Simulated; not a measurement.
# Timings for W2Si8: PBE, PBE0 and more

W2Si8 has 10 atoms, and is taken here with a charge of −1 and with spin multiplicity 2. A run at the PBE0-D4/def2-TZVP level (376 basis functions) needed 2.3 min, on 4 threads of an Arm Neoverse V2.

Neighbour distances: W–W 2.67 Å, W–Si 2.42 to 2.74 Å, Si–Si 2.34 to 2.76 Å. Single points, run with an electronic-structure code. Settings: def2-TZVP (376 functions); unrestricted; no search from other starts; core potential. Hardware for each run: 4 threads of an Arm Neoverse V2.
- PBE-D4 (started from an earlier run): 92 s; energy −2449.28415 hartree
- r²SCAN-D4 (started from an earlier run): 3.7 min; energy −2450.15651 hartree
- PBE0-D4: 2.3 min; energy −2449.32060 hartree

No ratio to PBE-D4 is drawn for r²SCAN-D4 or PBE0-D4, because of different settings or a start from an earlier run. ⟨S²⟩ of the unrestricted determinant reaches 1.12, against 0.75 for a pure spin state.

The PBE0-D4 run was launched with `dft run in.yaml --threads 4 --pin off --events-out ev --progress --plain --max-ram 6963MiB`.

Times are wall-clock times, each measured once on a shared host, where other jobs can slow it. The program was a development build of December 2026, and later builds may differ in speed. The results hold for the settings shown, and need not be converged.
